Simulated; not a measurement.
# Timings for CH7BN2Si2: HF and r²SCAN

CH7BN2Si2 (SMILES B[SiH](C#N)N[SiH3]) has 13 atoms, and is taken here as neutral and with spin multiplicity 1. A run at the r²SCAN-D4/def2-SVP level (127 basis functions) finished in 6.0 s, on 2 threads of an Intel Xeon at 2.5 GHz (Skylake/Cascade Lake). Every run below took under ten seconds.

Neighbour distances include: Si–N 1.73 to 1.75 Å, Si–C 1.88 Å, B–Si 1.96 Å, C–N 1.15 Å. Single points, computed with an electronic-structure code. Each run used 2 threads of an Intel Xeon at 2.5 GHz (Skylake/Cascade Lake).
- r²SCAN-D4 (def2-SVP, 127 functions; no search from other starts): 6.0 s; energy −755.16411 hartree, HOMO–LUMO gap 3.00 eV
- HF (STO-3G, 45 functions): 1.3 s; energy −744.55435 hartree

No ratio is drawn from the two times, since the runs differ in settings.

The r²SCAN-D4/def2-SVP run was launched with `dft run input.yaml --threads 2 --pin off --max-ram 5220MiB --events-out events.jsonl --progress --plain --runs-dir runs`.

Times are wall-clock times, each measured once on a host shared with other jobs, which makes it rough. The times of the program are those of a development build of December 2026. Unless noted, its times include a search for a lower state from other starts. Results belong to these settings; their convergence is not shown here.
